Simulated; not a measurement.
# How long does CCSD(T) take for C2H3NO?

C2H3NO has 7 atoms, and is taken here with a charge of +1 and with spin multiplicity 2. A run at the CCSD(T)/def2-TZVPP level (166 basis functions) finished in 97 s, on 2 threads of an Arm Neoverse V2.

Neighbour distances include: C–O 1.31 Å, C–N 1.43 to 1.59 Å, C–C 1.27 Å, O–H 0.96 Å. Single points, run with an electronic-structure code. Settings: unrestricted. Hardware for each run: 2 threads of an Arm Neoverse V2.

| Method | Basis | Energy (hartree) | Correlation energy (hartree) | Wall time | Notes |
| --- | --- | --- | --- | --- | --- |
| PBE-D4 | def2-TZVPP (166 functions) | −207.40799 | – | 1.9 s |  |
| r²SCAN-D4 | def2-TZVPP (166 functions) | −207.52777 | – | 4.5 s |  |
| B3LYP-D4 | def2-TZVPP (166 functions) | −207.63837 | – | 2.8 s |  |
| PBE0-D4 | def2-TZVPP (166 functions) | −207.40258 | – | 2.6 s |  |
| ωB97M-V | def2-TZVPP (166 functions) | −207.56181 | – | 8.0 s |  |
| B2PLYP | def2-TZVPP (166 functions) | −207.47411 | – | 4.0 s | 4 frozen orbitals |
| MP2 | def2-QZVPP (318 functions) | −207.23362 | −0.76839 | 17 s | 4 frozen orbitals |
| CCSD(T) | def2-TZVPP (166 functions) | −207.22397 | −0.76765 | 97 s | 4 frozen orbitals |

No ratio to PBE-D4/def2-TZVPP is drawn for the higher levels, because of different settings or searches for a lower state.

The CCSD(T)/def2-TZVPP run was launched with `dft run in.yaml --threads 2 --pin off --events-out ev --progress --plain --max-ram 4352MiB`.

Times are wall-clock times, each measured once on a host shared with other jobs, which makes it rough. The program was a development build of December 2026, and later builds may differ in speed. Unless noted, its times include a search for a lower state from other starts. The results hold for the settings shown, and need not be converged.
